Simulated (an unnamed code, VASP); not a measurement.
# How long does HSE06 take for CuCl2?

The system is a crystal of composition CuCl2. A relaxation of cell and atoms at the HSE06 level (3 atoms, 4×4×4 k mesh) took 2.1 min in the unnamed code, on one NVIDIA H100 GPU and 2 threads of an AMD EPYC 7R13 (Zen 3).

Starting cell: 3 atoms, space group P4/mmm, edges of 4.521, 4.521 and 4.318 Å, angles of 90°, 29.41 Å³ per atom. Relaxations of cell and atoms, computed with the unnamed code. Settings: no spin polarisation.
- PBE-D3(BJ) (plane waves to 420 eV with PAW; 10×10×10 mesh): 84 s on 1 thread of an Arm Neoverse V1; relaxed volume 25.34 Å³/atom, no gap
- r²SCAN (plane waves to 500 eV with PAW; 6×6×6 mesh; also fields on a grid): 56 s on 2 threads of an Arm Neoverse V1; relaxed volume 26.98 Å³/atom, no gap
- HSE06 (plane waves to 420 eV with PAW; 4×4×4 mesh): 2.1 min on one NVIDIA H100 GPU and 2 threads of an AMD EPYC 7R13 (Zen 3); relaxed volume 35.09 Å³/atom, no gap

No ratio to PBE-D3(BJ) is drawn for r²SCAN or HSE06, since the runs differ in hardware and settings.

The cell is the same as at the start above. Single points with forces and stress, computed with VASP 6.6.1. Settings: plane waves to 520 eV with PAW (Cl, Cu); a 4×4×4 k mesh; no spin polarisation. Hardware for each run: 1 MPI rank on an Intel Xeon Platinum 8375C (Ice Lake).
- PBEsol: no gap, pressure −1.7 GPa
- r²SCAN: no gap, pressure −1.0 GPa
- HSE06 (also fields on a grid): no gap, pressure −0.7 GPa

Each step of the HSE06 (VASP) run was launched with `mpirun -np 1 vasp_std > vasp.out`.

Times are wall-clock times, each measured once on a host shared with other jobs, which makes it rough. Other jobs may have used the GPU too. The times of the unnamed code are those of a development build of December 2026. The results hold for the settings shown, and need not be converged.
